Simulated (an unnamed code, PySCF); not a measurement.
# What PBE and B3LYP cost for C3H7P

C3H7P (SMILES C=CPC) has 11 atoms, and is taken here as neutral and with spin multiplicity 1. An NMR calculation at the B3LYP/pcSseg-2 level (249 basis functions) finished in 14 s in PySCF, on 1 thread of an Intel Xeon 6975P-C (Granite Rapids).

Neighbour distances: C–P 1.82 to 1.86 Å, C–C 1.34 Å, P–H 1.43 Å, C–H 1.09 to 1.10 Å. NMR calculations, run with PySCF 2.14.0 (with in-house routines). Settings: pcSseg-2 (249 functions); density fitting. Hardware for each run: 1 thread of an Intel Xeon 6975P-C (Granite Rapids).
- BLYP: 20 s; mean C shielding 77.6 ppm, mean H shielding 27.71 ppm, HOMO–LUMO gap 4.23 eV
- PBE: 20 s; mean C shielding 82.3 ppm, mean H shielding 27.47 ppm, HOMO–LUMO gap 4.23 eV
- B3LYP: 14 s; mean C shielding 80.8 ppm, mean H shielding 27.74 ppm, HOMO–LUMO gap 5.83 eV
- PBE0: 14 s; mean C shielding 86.1 ppm, mean H shielding 27.57 ppm, HOMO–LUMO gap 6.24 eV
- mPW1PW91: 14 s; mean C shielding 85.5 ppm, mean H shielding 27.63 ppm, HOMO–LUMO gap 6.26 eV

On like hardware and at like settings, PBE0 took about 0.72 times as long as PBE. A ratio under one can come from fewer iterations or a quieter host.

Another geometry was used too. Neighbour distances: C–P 1.82 to 1.85 Å, C–C 1.32 Å, P–H 1.40 Å, C–H 1.08 to 1.09 Å. Single point, run with the unnamed code. Settings: def2-SVP (95 functions); no search from other starts. r²SCAN-D4 result: energy −459.55247 hartree.

The r²SCAN-D4/def2-SVP run was launched with `dft run input.yaml --threads 2 --pin off --max-ram 4350MiB --events-out events.jsonl --progress --plain --runs-dir runs`.

Each time is the wall time of a single run on a host shared with other jobs, which makes it rough. The unnamed code was a development build of December 2026. The results hold for the settings shown, and need not be converged.
